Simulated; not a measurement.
# The cost of calculations on SrPd

The system is a crystal of composition SrPd. A relaxation of cell and atoms at the r²SCAN level (4 atoms, 12×12×10 k mesh) took 4.3 min, on 1 thread of an Intel Xeon 6975P-C (Granite Rapids). Every run below took under ten minutes.

Starting cell: 4 atoms, space group Cmcm, edges of 6.055, 6.055 and 4.522 Å, angles of 90°, 90° and 138.9°, 27.25 Å³ per atom. Relaxations of cell and atoms, computed with an electronic-structure code. Settings: no spin polarisation.

| Method | Basis | k mesh | Relaxed volume (Å³/atom) | Gap (eV) | Wall time | Hardware |
| --- | --- | --- | --- | --- | --- | --- |
| LDA | PAW, 420 eV | 8×8×7 | 24.91 | none | 15 s | 2 threads, AMD EPYC 9R45 (Zen 5) |
| PBE | PAW, 420 eV | 12×12×10 | 27.76 | none | 9.1 min | 1 thread, Intel Xeon at 2.5 GHz (Skylake/Cascade Lake) |
| r²SCAN | PAW, 500 eV | 12×12×10 | 27.13 | none | 4.3 min | 1 thread, Intel Xeon 6975P-C (Granite Rapids) |

No ratio to PBE is drawn for r²SCAN, since the runs differ in hardware and settings.

The r²SCAN run was launched with `dft run input.yaml --threads 1 --pin off --max-ram 2560MiB --backend cpu --events-out ev --progress --plain --runs-dir out`.

Each time is the wall time of a single run on a shared host, where other jobs can slow it. The program was a development build of December 2026, and later builds may differ in speed. The results hold for the settings shown, and need not be converged.
